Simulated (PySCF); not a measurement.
# How long does PBE0 take for C6H8F4?

C6H8F4 (SMILES FC(F)(F)CC1(F)CCC1) has 18 atoms, and is taken here as neutral and with spin multiplicity 1. An NMR calculation at the PBE0/pcSseg-1 level (210 basis functions) took 44 s in PySCF, on 1 thread of an Arm Neoverse V2. Every run below took under a minute.

Neighbour distances: C–F 1.33 to 1.37 Å, C–C 1.51 to 1.54 Å, C–H 1.10 Å. NMR calculations, computed with PySCF 2.14.0 (with in-house routines). Settings: pcSseg-1 (210 functions); density fitting. Each run used 1 thread of an Arm Neoverse V2.

| Method | Mean C shielding (ppm) | Mean H shielding (ppm) | HOMO–LUMO gap (eV) | Wall time | Notes |
| --- | --- | --- | --- | --- | --- |
| CAM-B3LYP | 124.1 | 29.34 | 12.34 | 45 s |  |
| PBE0 | 127.0 | 29.27 | 10.05 | 44 s | also field gradients |

No cost ratio is given, since the runs differ in settings.

Times are wall-clock times, each measured once on a host shared with other jobs, which makes it rough. Results belong to these settings; their convergence is not shown here.
